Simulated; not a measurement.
# Timings for GeSi3H2: MP2 and CCSD(T)

GeSi3H2 (SMILES [SiH]1=[Si]2[SiH]=[Ge]12) has 6 atoms, and is taken here as neutral and with spin multiplicity 1. A run at the CCSD(T)/def2-SVP level (96 basis functions) needed 5.4 s, on 1 thread of an Intel Xeon 6975P-C (Granite Rapids).

Neighbour distances: Ge–Si 2.39 to 2.65 Å, Si–Si 2.28 Å, Si–H 1.51 Å. Single points, run with an electronic-structure code. Each one ran with 1 thread of an Intel Xeon 6975P-C (Granite Rapids).

| Method | Basis | Energy (hartree) | Correlation energy (hartree) | Wall time | Notes |
| --- | --- | --- | --- | --- | --- |
| MP2 | def2-TZVPP (202 functions) | −2943.83575 | −0.59228 | 6.9 s | 24 frozen orbitals |
| CCSD(T) | def2-SVP (96 functions) | −2943.23958 | −0.56177 | 5.4 s | 24 frozen orbitals |

No ratio is drawn from the two times, since the runs differ in settings.

The CCSD(T)/def2-SVP run was launched with `dft run input.yaml --threads 1 --pin off --max-ram 2610MiB --events-out events.jsonl --progress --plain --runs-dir runs`.

Each time is the wall time of a single run on a host shared with other jobs, which makes it rough. The program was a development build of December 2026, and later builds may differ in speed. Unless noted, its times include a search for a lower state from other starts. The results hold for the settings shown, and need not be converged.
